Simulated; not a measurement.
# How long does r²SCAN take for CH5LiOSi?

CH5LiOSi has 9 atoms, and is taken here as neutral and with spin multiplicity 1. A run at the r²SCAN-D4/def2-SVP level (80 basis functions) took 4.8 s, on 1 thread of an Arm Neoverse N1. Every run below took under ten seconds.

Neighbour distances include: Si–O 1.50 Å, Si–C 1.76 Å, Li–Si 2.89 Å, Li–C 2.18 Å. No bond of normal length joins CH3LiOSi, H and H, which come within 0.81 Å. Single points, run with an electronic-structure code. Each one ran with 1 thread of an Arm Neoverse N1.
- r²SCAN-D4 (def2-SVP, 80 functions; no search from other starts): 4.8 s; energy −412.92089 hartree
- HF (STO-3G, 29 functions): 0.24 s; energy −406.87612 hartree

No ratio is drawn from the two times, since the runs differ in settings.

The r²SCAN-D4/def2-SVP run was launched with `dft run input.yaml --threads 1 --pin off --max-ram 2610MiB --events-out events.jsonl --progress --plain --runs-dir runs`.

Each time is the wall time of a single run on a shared host, where other jobs can slow it. The times of the program are those of a development build of December 2026. Unless noted, its times include a search for a lower state from other starts. Results belong to these settings; their convergence is not shown here.
